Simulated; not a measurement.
# Si6: results and run times by method

Si6 has 6 atoms, and is taken here as neutral and with spin multiplicity 3, which need not be its ground state. A run at the B3LYP-D4/def2-TZVP level (222 basis functions) finished in 7.5 s, on 4 threads of an Arm Neoverse V2, building on an earlier run. Every run below took under a minute.

Neighbour distances: Si–Si 2.31 to 2.43 Å. Single points, run with an electronic-structure code. Settings: def2-TZVP (222 functions); unrestricted; no search from other starts. Each run used 4 threads of an Arm Neoverse V2.
- PBE-D4 (started from an earlier run): 4.1 s; energy −1736.05039 hartree
- B3LYP-D4 (started from an earlier run): 7.5 s; energy −1736.98777 hartree
- PBE0-D4: 13 s; energy −1736.17303 hartree

No ratio to PBE-D4 is drawn for B3LYP-D4 or PBE0-D4, because of different settings or a start from an earlier run.

The B3LYP-D4 run was launched with `dft run in.yaml --threads 4 --pin off --events-out ev --progress --plain --max-ram 4787MiB`.

Times are wall-clock times, each measured once on a host shared with other jobs, which makes it rough. The program was a development build of December 2026, and later builds may differ in speed. Results belong to these settings; their convergence is not shown here.
